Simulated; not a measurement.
# C5H2N4 at 4 levels of theory: results, times and hardware

C5H2N4 (SMILES N#Cc1nc[nH]c1C#N) has 11 atoms, and is taken here as neutral and with spin multiplicity 1. A run at the CCSD(T)/def2-SVP level (136 basis functions) finished in 36 s, on 2 threads of an Intel Xeon Platinum 8488C (Sapphire Rapids). Every run below took under a minute.

Neighbour distances: C–N 1.16 to 1.38 Å, C–C 1.40 to 1.43 Å, N–H 1.01 Å, C–H 1.09 Å. Single points, computed with an electronic-structure code. Each run used 2 threads of an Intel Xeon Platinum 8488C (Sapphire Rapids).
- PBE0 (def2-SVPD, 196 functions; also forces): 6.6 s; energy −409.94557 hartree, HOMO–LUMO gap 5.72 eV, dipole 7.30 D
- MP2 (def2-TZVPP, 307 functions; 9 frozen orbitals): 13 s; energy −409.94704 hartree, correlation energy −1.52908 hartree
- CCSD(T) (def2-SVP, 136 functions; 9 frozen orbitals): 36 s; energy −409.28600 hartree, correlation energy −1.33402 hartree

No ratio to PBE0/def2-SVPD is drawn for MP2/def2-TZVPP or CCSD(T)/def2-SVP, since the runs differ in settings.

Another geometry was used too. Neighbour distances: C–N 1.15 to 1.37 Å, C–C 1.39 to 1.41 Å, N–H 1.01 Å, C–H 1.07 Å. Single point, run with an electronic-structure code. Settings: def2-SVP (136 functions); no search from other starts. r²SCAN-D4 took 2.0 s on 2 threads of an Intel Xeon Platinum 8488C (Sapphire Rapids). Result: energy −410.16647 hartree, HOMO–LUMO gap 4.22 eV.

The CCSD(T)/def2-SVP run was launched with `dft run input.yaml --threads 2 --pin off --max-ram 5220MiB --events-out events.jsonl --progress --plain --runs-dir runs`.

Each time is the wall time of a single run on a shared host, where other jobs can slow it. The program was a development build of December 2026, and later builds may differ in speed. Unless noted, its times include a search for a lower state from other starts. Results belong to these settings; their convergence is not shown here.
